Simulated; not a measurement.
# How long does HSE06 take for Mg4TeS3?

The system is a crystal of composition Mg4TeS3. A run at the HSE06 level (8 atoms, 4×2×2 k mesh) needed 2.1 min, on 4 threads of an Arm Neoverse N1. Every run below took under five minutes.

Cell: 8 atoms, space group Amm2, edges of 4.148, 7.171 and 7.171 Å, angles of 70.9°, 90° and 90°, 25.19 Å³ per atom. Single points with forces, stress and bands on a path, run with an electronic-structure code. Settings: no spin polarisation. Each one ran with 4 threads of an Arm Neoverse N1.

| Method | Basis | k mesh | Gap (eV) | Pressure (GPa) | Largest force (eV/Å) | Wall time | Notes |
| --- | --- | --- | --- | --- | --- | --- | --- |
| PBE | PAW, 420 eV | 6×4×4 | 1.69 | 0.9 | 0.041 | 35 s |  |
| r²SCAN | PAW, 500 eV | 6×4×4 | 2.21 | 0.0 | 0.001 | 29 s |  |
| HSE06 | PAW, 420 eV | 4×2×2 | 2.51 | 0.0 | 0.006 | 2.1 min | also fields on a grid |
| PBE0 | PAW, 420 eV | 4×2×2 | 3.19 | 0.0 | 0.005 | 2.1 min |  |

No ratio to PBE is drawn for r²SCAN, HSE06 or PBE0, since the runs differ in settings.

Starting cell: 8 atoms, space group Amm2, edges of 4.172, 7.217 and 7.217 Å, angles of 70.8°, 90° and 90°, 25.65 Å³ per atom. Relaxation of cell and atoms, run with an electronic-structure code. Settings: plane waves to 500 eV with PAW; a 6×4×4 k mesh; no spin polarisation. r²SCAN took 88 s on 4 threads of an Arm Neoverse N1. Result: relaxed volume 25.19 Å³/atom, gap 2.21 eV.

The HSE06 run was launched with `dft run input.yaml --threads 4 --pin off --max-ram 5529MiB --backend cpu --events-out ev --progress --plain --runs-dir out`.

Each time is the wall time of a single run on a host shared with other jobs, which makes it rough. The program was a development build of December 2026, and later builds may differ in speed. Gaps are read on the k mesh, which can miss the band edges. Results belong to these settings; their convergence is not shown here.
